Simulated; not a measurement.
# CF2GaN at 10 levels of theory: results, times and hardware

CF2GaN (SMILES N#[C][Ga]([F])[F]) has 5 atoms, and is taken here as neutral and with spin multiplicity 1. A run at the CCSD(T)/def2-QZVPP level (317 basis functions) finished in 6.0 s, on one NVIDIA H100 GPU and 2 threads of an AMD EPYC 7R13 (Zen 3).

Neighbour distances: Ga–F 1.73 Å, Ga–C 1.90 Å, C–N 1.15 Å. Single points, run with an electronic-structure code.

| Method | Basis | Energy (hartree) | Correlation energy (hartree) | HOMO–LUMO gap (eV) | Dipole (D) | Wall time | Hardware | Notes |
| --- | --- | --- | --- | --- | --- | --- | --- | --- |
| LDA | def2-TZVPP (172 functions) | −2212.51388 | – | 5.73 | – | 1.6 s | 2 threads, AMD EPYC 7R13 (Zen 3) |  |
| BLYP-D4 | def2-TZVPP (172 functions) | −2217.64755 | – | 5.86 | – | 2.2 s | 2 threads, AMD EPYC 7R13 (Zen 3) |  |
| B97M-V | def2-TZVPP (172 functions) | −2217.14360 | – | 6.46 | – | 5.5 s | 2 threads, AMD EPYC 7R13 (Zen 3) |  |
| r²SCAN-D4 | def2-TZVPP (172 functions) | −2217.45289 | – | 6.54 | 0.92 | 3.5 s | 2 threads, AMD EPYC 7R13 (Zen 3) | also forces |
| HSE06-D4 | def2-TZVPP (172 functions) | −2217.02900 | – | 7.56 | – | 3.2 s | 2 threads, AMD EPYC 7R13 (Zen 3) |  |
| PBE0-D4 | def2-TZVPP (172 functions) | −2217.04180 | – | 8.35 | – | 2.4 s | 2 threads, AMD EPYC 7R13 (Zen 3) |  |
| ωB97X-V | def2-TZVPP (172 functions) | −2217.32164 | – | 12.92 | – | 7.0 s | 2 threads, AMD EPYC 7R13 (Zen 3) |  |
| B2PLYP | def2-TZVPP (172 functions) | −2217.06803 | – | – | – | 6.5 s | 2 threads, AMD EPYC 7R13 (Zen 3) | 13 frozen orbitals |
| RPA@PBE | def2-TZVPP (172 functions) | −2216.13197 | −1.55335 | – | – | 3.8 s | 2 threads, AMD EPYC 7R13 (Zen 3) | 13 frozen orbitals |
| CCSD(T) | def2-TZVPP (172 functions) | −2215.73642 | −1.07814 | – | – | 3.0 s | 1 × NVIDIA H100 + 2 threads, AMD EPYC 7R13 (Zen 3) | 13 frozen orbitals |
| CCSD(T) | def2-QZVPP (317 functions) | −2216.08893 | −1.37680 | – | – | 6.0 s | 1 × NVIDIA H100 + 2 threads, AMD EPYC 7R13 (Zen 3) | 13 frozen orbitals |

No ratio to LDA/def2-TZVPP is drawn for the higher levels, because of different hardware or settings or possibly different loads on the hosts.

Neighbour distances at the start: Ga–F 1.75 Å, Ga–C 1.91 Å, C–N 1.17 Å. Geometry optimisations, computed with an electronic-structure code.

| Method | Basis | Energy (hartree) | Dipole (D) | Wall time | Hardware |
| --- | --- | --- | --- | --- | --- |
| r²SCAN-D4 | def2-SVP (88 functions) | −2216.84313 | 0.83 | 23 s | 1 thread, Arm Neoverse V1 |
| PBE0-D4 | def2-TZVP (172 functions) | −2217.04180 | 0.88 | 4.9 s | 1 × NVIDIA H100 + 2 threads, AMD EPYC 7R13 (Zen 3) |

No ratio is drawn from the two times, since the runs differ in hardware and settings.

The CCSD(T)/def2-QZVPP run was launched with `dft run in.yaml --threads 2 --pin off --events-out ev --progress --plain --max-ram 20480MiB --backend cuda --devices 0, --max-vram 18GiB`.

Times are wall-clock times, each measured once on a host shared with other jobs, which makes it rough. Other jobs may have used the GPU too. The program was a development build of December 2026, and later builds may differ in speed. Unless noted, its times include a search for a lower state from other starts. Results belong to these settings; their convergence is not shown here.
